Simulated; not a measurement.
# In4P5H16: results and run times by method

In4P5H16 has 25 atoms, and is taken here with a charge of +2 and with spin multiplicity 2. A run at the PBE0-D4/def2-SVP level (274 basis functions) took 49 s, on 4 threads of an Arm Neoverse V2. Every run below took under a minute.

Neighbour distances: In–P 2.60 to 2.69 Å, In–H 1.72 Å, P–H 1.43 Å. Single points, computed with an electronic-structure code. Settings: def2-SVP (274 functions); unrestricted; no search from other starts; core potential. Hardware for each run: 4 threads of an Arm Neoverse V2.
- PBE-D4 (started from an earlier run): 20 s; energy −2475.02290 hartree
- PBE0-D4: 49 s; energy −2475.17825 hartree

No cost ratio is given, since the runs differ in settings.

The PBE0-D4 run was launched with `dft run in.yaml --threads 4 --pin off --events-out ev --progress --plain --max-ram 6963MiB`.

Times are wall-clock times, each measured once on a shared host, where other jobs can slow it. The program was a development build of December 2026, and later builds may differ in speed. Results belong to these settings; their convergence is not shown here.
